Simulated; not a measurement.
# The cost of calculations on CH3GeLi2

CH3GeLi2 has 7 atoms, and is taken here with a charge of −1 and with spin multiplicity 3, which need not be its ground state. A run at the PBE0/def2-TZVPD level (152 basis functions) took 12 s, on 2 threads of an Intel Xeon 6975P-C (Granite Rapids). Every run below took under a minute.

Neighbour distances include: Ge–C 1.73 Å, Li–Ge 2.92 Å, Li–C 2.21 Å, C–H 1.10 Å. Single point, run with an electronic-structure code. Settings: def2-TZVPD (152 functions); unrestricted. PBE0 took 12 s on 2 threads of an Intel Xeon 6975P-C (Granite Rapids). Result: energy −2131.47996 hartree.

Another geometry was used too. Neighbour distances include: Ge–C 1.74 Å, Li–Ge 2.64 Å, Li–C 2.14 Å, C–H 1.09 Å. Single point, run with an electronic-structure code. Settings: def2-SVPD (106 functions); unrestricted; no search from other starts. r²SCAN-D4 took 3.9 s on 2 threads of an Intel Xeon 6975P-C (Granite Rapids). Result: energy −2131.47240 hartree.

The PBE0/def2-TZVPD run was launched with `dft run input.yaml --threads 2 --pin off --max-ram 4350MiB --events-out events.jsonl --progress --plain --runs-dir runs`.

Each time is the wall time of a single run on a host shared with other jobs, which makes it rough. The times of the program are those of a development build of December 2026. Unless noted, its times include a search for a lower state from other starts. The results hold for the settings shown, and need not be converged.
